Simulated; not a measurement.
# The cost of calculations on C9H12F3Os

C9H12F3Os has 25 atoms, and is taken here with a charge of −1 and with spin multiplicity 1. A run at the B2PLYP/def2-TZVPD level (604 basis functions) took 64 s, on 8 threads of an Intel Xeon Platinum 8259CL (Cascade Lake). Every run below took under five minutes.

Neighbour distances: Os–C 2.00 to 2.31 Å, C–F 1.37 to 1.41 Å, C–C 1.35 to 1.46 Å, C–H 1.09 to 1.11 Å. Single points, computed with an electronic-structure code. Settings: core potential.
- PBE0-D4 (def2-TZVPPD, 716 functions): 15 s on 8 threads of an Intel Xeon 6975P-C (Granite Rapids); energy −739.97749 hartree
- B2PLYP (def2-TZVPD, 604 functions; 12 frozen orbitals; no search from other starts): 64 s on 8 threads of an Intel Xeon Platinum 8259CL (Cascade Lake); energy −740.02938 hartree

No ratio is drawn from the two times, since the runs differ in hardware and settings.

The B2PLYP/def2-TZVPD run was launched with `dft run input.yaml --threads 8 --pin off --max-ram 27840MiB --events-out events.jsonl --progress --plain --runs-dir runs`.

Each time is the wall time of a single run on a host shared with other jobs, which makes it rough. The times of the program are those of a development build of December 2026. Unless noted, its times include a search for a lower state from other starts. The results hold for the settings shown, and need not be converged.
